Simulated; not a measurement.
# C6H5ClO2 at 3 levels of theory: results, times and hardware

C6H5ClO2 (SMILES O=CCC1C=C(Cl)C1=O) has 14 atoms, and is taken here as neutral and with spin multiplicity 1. A run at the CCSD(T)/def2-SVP level (155 basis functions) took 2.4 min, on 2 threads of an Intel Xeon at 2.5 GHz (Skylake/Cascade Lake). Every run below took under five minutes.

Neighbour distances: C–Cl 1.71 Å, C–O 1.20 to 1.21 Å, C–C 1.35 to 1.57 Å, C–H 1.09 to 1.12 Å. Single points, computed with an electronic-structure code. Each one ran with 2 threads of an Intel Xeon at 2.5 GHz (Skylake/Cascade Lake).
- MP2 (def2-TZVPP, 360 functions; 13 frozen orbitals): 54 s; energy −841.02395 hartree, correlation energy −1.58587 hartree
- CCSD(T) (def2-SVP, 155 functions; 13 frozen orbitals): 2.4 min; energy −840.21444 hartree, correlation energy −1.37512 hartree

No ratio is drawn from the two times, since the runs differ in settings.

Another geometry was used too. Neighbour distances: C–Cl 1.70 Å, C–O 1.19 to 1.20 Å, C–C 1.35 to 1.55 Å, C–H 1.07 to 1.11 Å. Single point, run with an electronic-structure code. Settings: def2-SVP (155 functions); no search from other starts. r²SCAN-D4 took 6.9 s on 2 threads of an Intel Xeon at 2.5 GHz (Skylake/Cascade Lake). Result: energy −841.56225 hartree, HOMO–LUMO gap 3.61 eV.

The CCSD(T)/def2-SVP run was launched with `dft run input.yaml --threads 2 --pin off --max-ram 5220MiB --events-out events.jsonl --progress --plain --runs-dir runs`.

Times are wall-clock times, each measured once on a shared host, where other jobs can slow it. The times of the program are those of a development build of December 2026. Unless noted, its times include a search for a lower state from other starts. Results belong to these settings; their convergence is not shown here.
